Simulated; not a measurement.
# What PBE and PBE0 cost for CH3AlS2

CH3AlS2 has 7 atoms, and is taken here as neutral and with spin multiplicity 1. A geometry optimisation at the PBE0-D4/def2-TZVP level (160 basis functions) finished in 13 s, on 2 threads of an AMD EPYC 9R45 (Zen 5). Every run below took under a minute.

Neighbour distances at the start include: S–S 2.03 Å, Al–S 2.44 to 2.77 Å, C–S 1.81 to 1.86 Å, Al–C 2.02 Å. Geometry optimisations, computed with an electronic-structure code.

| Method | Basis | Energy (hartree) | Dipole (D) | Wall time | Hardware |
| --- | --- | --- | --- | --- | --- |
| PBE | STO-3G (35 functions) | −1065.92152 | 0.98 | 13 s | 1 thread, Arm Neoverse V1 |
| PBE0-D4 | def2-TZVP (160 functions) | −1078.30786 | 1.23 | 13 s | 2 threads, AMD EPYC 9R45 (Zen 5) |

No ratio is drawn from the two times, since the runs differ in hardware and settings.

The PBE0-D4/def2-TZVP run was launched with `dft run in.yaml --threads 2 --pin off --events-out ev --progress --plain --max-ram 4352MiB`.

Times are wall-clock times, each measured once on a host shared with other jobs, which makes it rough. The program was a development build of December 2026, and later builds may differ in speed. Unless noted, its times include a search for a lower state from other starts. Results belong to these settings; their convergence is not shown here.
